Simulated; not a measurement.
# Timings for Zr8TiO16: PBE, r²SCAN and more

The system is a supercell of composition Zr8TiO16 with a charge of +3 per cell. A run at the r²SCAN level (25 atoms, 1×1×1 shifted k mesh) needed 4.2 s, on 8 threads of an AMD EPYC 9R45 (Zen 5).

Cell: 25 atoms, edges of 7.358 Å, angles of 121°, 121° and 88.2°, 11.08 Å³ per atom. Single points with forces, computed with an electronic-structure code. Settings: a 1×1×1 shifted k mesh; spin-polarised; total moment held. Each run used 8 threads of an AMD EPYC 9R45 (Zen 5).
- LDA (plane waves to 420 eV with PAW (an earlier set)): 2.1 s; gap 0.33 eV, net moment 1.00 μB
- PBE (plane waves to 550 eV with PAW (an earlier set)): 2.1 s; gap 0.46 eV, largest force 0.027 eV/Å, net moment 1.00 μB
- r²SCAN (plane waves to 500 eV with PAW (an earlier set)): 4.2 s; gap 0.74 eV, largest force 0.131 eV/Å, net moment 1.00 μB

No ratio to PBE is drawn for r²SCAN, since the runs differ in settings.

The r²SCAN run was launched with `dft run input.yaml --threads 8 --pin off --max-ram 18841MiB --backend cpu --events-out ev --progress --plain --runs-dir out`.

Each time is the wall time of a single run on a shared host, where other jobs can slow it. The times of the program are those of a development build of December 2026. With spin, its times can include a search for a lower state. Gaps lie between the cell's highest filled and lowest empty level on the k mesh. The 1×1×1 mesh is coarse, and a denser one would cost more. Some runs may not have reached the lowest state. The results hold for the settings shown, and need not be converged.
